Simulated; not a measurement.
# What r²SCAN and CCSD(T) cost for C4HFN2S

C4HFN2S (SMILES N#Cc1scnc1F) has 9 atoms, and is taken here as neutral and with spin multiplicity 1. A run at the CCSD(T)/def2-SVP level (121 basis functions) needed 23 s, on 2 threads of an Intel Xeon at 2.7 GHz. Every run below took under a minute.

Neighbour distances include: C–S 1.73 to 1.74 Å, C–F 1.31 Å, C–N 1.17 to 1.34 Å, C–C 1.39 to 1.41 Å. Single points, computed with an electronic-structure code. Each one ran with 2 threads of an Intel Xeon at 2.7 GHz.

| Method | Basis | Energy (hartree) | Correlation energy (hartree) | Wall time | Notes |
| --- | --- | --- | --- | --- | --- |
| MP2 | def2-TZVPP (273 functions) | −759.44254 | −1.40958 | 12 s | 12 frozen orbitals |
| CCSD(T) | def2-SVP (121 functions) | −758.66922 | −1.20249 | 23 s | 12 frozen orbitals |

No cost ratio is given, since the runs differ in settings.

Another geometry was used too. Neighbour distances include: C–S 1.73 Å, C–F 1.32 Å, C–N 1.15 to 1.34 Å, C–C 1.38 to 1.40 Å. Single point, computed with an electronic-structure code. Settings: def2-SVP (121 functions); no search from other starts. r²SCAN-D4 took 2.6 s on 2 threads of an Intel Xeon at 2.7 GHz. Result: energy −759.91997 hartree.

The CCSD(T)/def2-SVP run was launched with `dft run input.yaml --threads 2 --pin off --max-ram 4350MiB --events-out events.jsonl --progress --plain --runs-dir runs`.

Times are wall-clock times, each measured once on a shared host, where other jobs can slow it. The program was a development build of December 2026, and later builds may differ in speed. Unless noted, its times include a search for a lower state from other starts. Results belong to these settings; their convergence is not shown here.
